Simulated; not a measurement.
# TaW2N4 at 2 levels of theory: results, times and hardware

The system is a crystal of composition TaW2N4. A run at the r²SCAN level (7 atoms, 10×10×8 k mesh) needed 71 s, on 1 thread of an Intel Xeon Platinum 8259CL (Cascade Lake). Every run below took under five minutes.

Starting cell: 7 atoms, space group C2/m, edges of 5.993, 5.993 and 5.430 Å, angles of 115.5°, 115.5° and 30.3°, 12.57 Å³ per atom. Relaxation of cell and atoms, computed with an electronic-structure code. Settings: plane waves to 420 eV with PAW; a 4×4×3 k mesh; no spin polarisation. PBE took 26 s on 1 thread of an Intel Xeon Platinum 8259CL (Cascade Lake). Result: relaxed volume 11.29 Å³/atom, no gap.

Another cell: 7 atoms, space group C2/m, edges of 5.838, 5.838 and 5.112 Å, angles of 112.9°, 112.9° and 29.6°, 11.27 Å³ per atom. Single point with forces and stress, run with an electronic-structure code. Settings: plane waves to 500 eV with PAW; a 10×10×8 k mesh; no spin polarisation. r²SCAN took 71 s on 1 thread of an Intel Xeon Platinum 8259CL (Cascade Lake). Result: no gap, pressure −5.3 GPa, largest force 0.593 eV/Å.

The forces show that the atoms are well away from equilibrium.

The r²SCAN run was launched with `dft run input.yaml --threads 1 --pin off --max-ram 2560MiB --backend cpu --events-out ev --progress --plain --runs-dir out`.

Each time is the wall time of a single run on a shared host, where other jobs can slow it. The program was a development build of December 2026, and later builds may differ in speed. The 4×4×3 mesh is coarse, and a denser one would cost more. The results hold for the settings shown, and need not be converged.
